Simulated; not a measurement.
# The cost of calculations on C3H2P

C3H2P (SMILES [CH-]=CC#P) has 6 atoms, and is taken here with a charge of −1 and with spin multiplicity 1. A run at the r²SCAN-D4/def2-SVPD level (100 basis functions) needed 3.3 s, on 1 thread of an Intel Xeon at 2.5 GHz (Skylake/Cascade Lake). Every run below took under ten seconds.

Neighbour distances: C–P 1.58 Å, C–C 1.36 to 1.38 Å, C–H 1.09 to 1.12 Å. Single points, computed with an electronic-structure code. Each one ran with 1 thread of an Intel Xeon at 2.5 GHz (Skylake/Cascade Lake).
- r²SCAN-D4 (def2-SVPD, 100 functions; no search from other starts): 3.3 s; energy −456.48812 hartree
- HF (STO-3G, 26 functions): 0.43 s; energy −449.92571 hartree

No ratio is drawn from the two times, since the runs differ in settings.

The r²SCAN-D4/def2-SVPD run was launched with `dft run input.yaml --threads 1 --pin off --max-ram 2610MiB --events-out events.jsonl --progress --plain --runs-dir runs`.

Times are wall-clock times, each measured once on a host shared with other jobs, which makes it rough. The program was a development build of December 2026, and later builds may differ in speed. Unless noted, its times include a search for a lower state from other starts. Results belong to these settings; their convergence is not shown here.
